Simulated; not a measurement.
# ZnInSi2H5: results and run times by method

ZnInSi2H5 has 9 atoms, and is taken here as neutral and with spin multiplicity 1. A run at the r²SCAN-D4/def2-SVP level (118 basis functions) finished in 1.5 s, on 2 threads of an Intel Xeon 6975P-C (Granite Rapids).

Neighbour distances: Zn–In 2.92 Å, In–Si 3.14 Å, Si–Si 2.31 Å, Si–H 1.47 to 1.51 Å. No bond of normal length joins ZnInSi2H4 and H, which come within 2.10 Å. Single points, run with an electronic-structure code. Each run used 2 threads of an Intel Xeon 6975P-C (Granite Rapids).

| Method | Basis | Energy (hartree) | HOMO–LUMO gap (eV) | Wall time | Notes |
| --- | --- | --- | --- | --- | --- |
| r²SCAN-D4 | def2-SVP (118 functions) | −2551.00344 | 2.06 | 1.5 s | no search from other starts; core potential |
| HF | STO-3G (68 functions) | −8014.01655 | – | 5.4 s |  |

No ratio is drawn from the two times, since the runs differ in settings.

The r²SCAN-D4/def2-SVP run was launched with `dft run input.yaml --threads 2 --pin off --max-ram 4350MiB --events-out events.jsonl --progress --plain --runs-dir runs`.

Each time is the wall time of a single run on a shared host, where other jobs can slow it. The program was a development build of December 2026, and later builds may differ in speed. Unless noted, its times include a search for a lower state from other starts. Results belong to these settings; their convergence is not shown here.
